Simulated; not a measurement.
# AlBH3Se at 6 levels of theory: results, times and hardware

AlBH3Se has 6 atoms, and is taken here with a charge of −1 and with spin multiplicity 1. A run at the CCSD(T)/def2-TZVPPD level (193 basis functions) needed 69 s, on 2 threads of an Arm Neoverse V2. Every run below took under five minutes.

Neighbour distances include: Al–Se 2.51 Å, B–Se 1.93 Å, Al–B 2.07 Å, Al–H 1.62 Å. Single points, computed with an electronic-structure code. Settings: def2-TZVPPD (193 functions). Each one ran with 2 threads of an Arm Neoverse V2.

| Method | Energy (hartree) | Correlation energy (hartree) | HOMO–LUMO gap (eV) | Wall time | Notes |
| --- | --- | --- | --- | --- | --- |
| PBE-D4 | −2670.17930 | – | – | 2.9 s |  |
| r²SCAN-D4 | −2670.66474 | – | – | 6.0 s |  |
| B3LYP-D4 | −2670.79436 | – | – | 4.5 s |  |
| PBE0-D4 | −2670.28664 | – | 4.15 | 3.8 s |  |
| ωB97M-V | −2670.54589 | – | – | 14 s |  |
| CCSD(T) | −2668.77761 | −0.52445 | – | 69 s | 15 frozen orbitals |

At the same numerical settings on the same kind of machine, r²SCAN-D4 took about 2.1 times as long as PBE-D4, ωB97M-V about 4.7 times and CCSD(T) about 24 times.

The CCSD(T) run was launched with `dft run in.yaml --threads 2 --pin off --events-out ev --progress --plain --max-ram 4352MiB`.

Times are wall-clock times, each measured once on a host shared with other jobs, which makes it rough. The times of the program are those of a development build of December 2026. Unless noted, its times include a search for a lower state from other starts. Results belong to these settings; their convergence is not shown here.
